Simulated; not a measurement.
Timings for CH2P2: PBE, CCSDTQ and more

CH2P2 has 5 atoms, and is taken here with a charge of +1 and with spin multiplicity 2. A run at the CCSDTQ/STO-3G level (25 basis functions) finished in 85 s, on 1 thread of an Arm Neoverse V1. Every run below took under five minutes.

Neighbour distances: C–P 1.56 to 1.75 Å, P–H 1.40 Å. Single points, computed with an electronic-structure code. Settings: STO-3G (25 functions); unrestricted. Each one ran with 1 thread of an Arm Neoverse V1.

Method    Energy (hartree)  Correlation energy (hartree)  Wall time  Notes
PBE       −713.11941        –                             2.7 s
SVWN5     −710.56402        –                             1.5 s
r²SCAN    −713.44955        –                             8.1 s
HF        −712.10792        –                             0.83 s
B3LYP     −713.50451        –                             2.6 s
HSE06     −713.19354        –                             3.9 s
ωB97M-V   −713.55931        –                             44 s
B2PLYP    −713.15572        –                             4.5 s      11 frozen orbitals
MP2       −712.23866        −0.13074                      0.81 s     11 frozen orbitals
RPA@PBE   −712.38821        −0.30956                      3.9 s      11 frozen orbitals
CCSD(T)   −712.30159        −0.19367                      1.0 s      11 frozen orbitals
CCSDT     −712.30264        −0.19472                      2.2 s      11 frozen orbitals
CCSDT(Q)  −712.30433        −0.19642                      2.7 s      11 frozen orbitals
CCSDTQ    −712.30469        −0.19677                      85 s       11 frozen orbitals

No ratio to PBE is drawn for the higher levels, because of different settings or searches for a lower state. ⟨S²⟩ of the unrestricted determinant reaches 1.28, against 0.75 for a pure spin state. CCSDTQ lies 3.10 millihartree below CCSD(T). The T1 diagnostic reaches 0.076, so coupled cluster is less dependable here than usual.

The CCSDTQ run was launched with:
    dft run job.yaml --threads 1 --pin off --max-ram 2610MiB --events-out events.jsonl --progress --plain --runs-dir runs

Times are wall-clock times, each measured once on a host shared with other jobs, which makes it rough. The program was a development build of December 2026, and later builds may differ in speed. Unless noted, its times include a search for a lower state from other starts. Results belong to these settings; their convergence is not shown here.
